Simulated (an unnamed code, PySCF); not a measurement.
# C5H3FS at 3 levels of theory: results, times and hardware

C5H3FS (SMILES C#CCC(F)=C=S) has 10 atoms, and is taken here as neutral and with spin multiplicity 1. An NMR calculation at the PBE0/pcSseg-1 level (141 basis functions) finished in 18 s in PySCF, on 1 thread of an Arm Neoverse V1.

Neighbour distances: C–S 1.56 Å, C–F 1.36 Å, C–C 1.20 to 1.51 Å, C–H 1.05 to 1.09 Å. NMR calculations, run with PySCF 2.14.0 (with in-house routines). Settings: pcSseg-1 (141 functions); density fitting. Hardware for each run: 1 thread of an Arm Neoverse V1.
- HCTH407 (continuum solvent, benzene): 8.8 s; mean C shielding 46.9 ppm, mean H shielding 28.55 ppm, HOMO–LUMO gap 1.53 eV
- PBE0 (also field gradients, a triplet excitation and fields on a grid): 18 s; mean C shielding 44.6 ppm, mean H shielding 28.73 ppm, HOMO–LUMO gap 3.50 eV

No cost ratio is given, since the runs differ in settings.

Neighbour distances: C–S 1.56 Å, C–F 1.36 Å, C–C 1.20 to 1.51 Å, C–H 1.05 to 1.09 Å. Single point, computed with the unnamed code. Settings: def2-SVP (117 functions); no search from other starts. r²SCAN-D4 result: energy −689.69688 hartree.

The r²SCAN-D4/def2-SVP run was launched with `dft run input.yaml --threads 2 --pin off --max-ram 4350MiB --events-out events.jsonl --progress --plain --runs-dir runs`.

Times are wall-clock times, each measured once on a host shared with other jobs, which makes it rough. The unnamed code was a development build of December 2026. Results belong to these settings; their convergence is not shown here.
